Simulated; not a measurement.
# The cost of calculations on SnSi2S

SnSi2S (SMILES [Si]1=[Sn]2[S+]=[Si]12) has 4 atoms, and is taken here with a charge of +1 and with spin multiplicity 2. A run at the CCSD(T)/def2-SVP level (80 basis functions) took 41 s, on 1 thread of an Arm Neoverse V2. Every run below took under five minutes.

Neighbour distances: Sn–S 2.60 Å, Sn–Si 2.81 to 3.01 Å, Si–S 2.07 Å, Si–Si 2.29 Å. Single points, computed with an electronic-structure code. Settings: unrestricted; core potential. Each run used 1 thread of an Arm Neoverse V2.
- MP2 (def2-TZVPP, 176 functions; 19 frozen orbitals): 93 s; energy −1189.17466 hartree, correlation energy −0.64331 hartree
- CCSD(T) (def2-SVP, 80 functions; 19 frozen orbitals): 41 s; energy −1188.60368 hartree, correlation energy −0.42632 hartree

No ratio is drawn from the two times, since the runs differ in settings. ⟨S²⟩ of the unrestricted determinant reaches 1.08, against 0.75 for a pure spin state.

Another geometry was used too. Neighbour distances: Sn–S 2.57 Å, Sn–Si 2.79 to 2.94 Å, Si–S 2.11 Å, Si–Si 2.32 Å. Single point, run with an electronic-structure code. Settings: def2-SVP (80 functions); unrestricted; no search from other starts; core potential. r²SCAN-D4 took 8.7 s on 1 thread of an Arm Neoverse V2. Result: energy −1190.91227 hartree.

The CCSD(T)/def2-SVP run was launched with `dft run input.yaml --threads 1 --pin off --max-ram 2610MiB --events-out events.jsonl --progress --plain --runs-dir runs`.

Each time is the wall time of a single run on a shared host, where other jobs can slow it. The program was a development build of December 2026, and later builds may differ in speed. Unless noted, its times include a search for a lower state from other starts. Results belong to these settings; their convergence is not shown here.
